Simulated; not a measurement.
# C3H8AlCl at 11 levels of theory: results, times and hardware

C3H8AlCl (SMILES C[CH2][Al]([CH3])[Cl]) has 13 atoms, and is taken here as neutral and with spin multiplicity 1. A run at the CCSD(T)/def2-TZVPP level (289 basis functions) took 82 s, on 4 threads of an AMD EPYC 9R45 (Zen 5). Every run below took under five minutes.

Neighbour distances: Al–Cl 2.11 Å, Al–C 1.94 to 1.95 Å, C–C 1.53 Å, C–H 1.09 to 1.10 Å. Single points, computed with an electronic-structure code. Hardware for each run: 4 threads of an AMD EPYC 9R45 (Zen 5).

| Method | Basis | Energy (hartree) | Correlation energy (hartree) | HOMO–LUMO gap (eV) | Dipole (D) | Wall time | Notes |
| --- | --- | --- | --- | --- | --- | --- | --- |
| LDA | def2-TZVPP (289 functions) | −818.22608 | – | 4.74 | – | 0.85 s |  |
| revPBE-D4 | def2-TZVPP (289 functions) | −821.76548 | – | 4.95 | – | 1.2 s |  |
| B97M-V | def2-TZVPP (289 functions) | −821.74521 | – | 5.40 | – | 4.2 s |  |
| r²SCAN-D4 | def2-TZVPP (289 functions) | −821.78631 | – | 5.47 | 2.04 | 2.4 s | also forces |
| HSE06-D4 | def2-TZVPP (289 functions) | −821.48663 | – | 6.14 | – | 2.1 s |  |
| LC-ωPBE | def2-TZVPP (289 functions) | −821.63778 | – | 11.68 | – | 1.6 s |  |
| PBE0-D4 | def2-TZVPP (289 functions) | −821.50873 | – | 6.91 | – | 1.9 s |  |
| B2PLYP | def2-TZVPP (289 functions) | −821.55306 | – | – | – | 3.1 s | 13 frozen orbitals |
| MP2 | def2-QZVPP (551 functions) | −820.71597 | −0.85730 | – | – | 14 s | 13 frozen orbitals |
| RPA@PBE | def2-TZVPP (289 functions) | −821.14478 | −1.36190 | – | – | 3.1 s | 13 frozen orbitals |
| CCSD(T) | def2-TZVPP (289 functions) | −820.72553 | −0.89228 | – | – | 82 s | 13 frozen orbitals |

With matching settings and hardware, B2PLYP/def2-TZVPP took about 2.4 times as long as revPBE-D4/def2-TZVPP, RPA@PBE/def2-TZVPP about 2.4 times and CCSD(T)/def2-TZVPP about 66 times. No ratio to revPBE-D4/def2-TZVPP is drawn for r²SCAN-D4/def2-TZVPP or MP2/def2-QZVPP, since the runs differ in settings.

The CCSD(T)/def2-TZVPP run was launched with `dft run in.yaml --threads 4 --pin off --events-out ev --progress --plain --max-ram 10444MiB`.

Each time is the wall time of a single run on a shared host, where other jobs can slow it. The times of the program are those of a development build of December 2026. Unless noted, its times include a search for a lower state from other starts. Results belong to these settings; their convergence is not shown here.
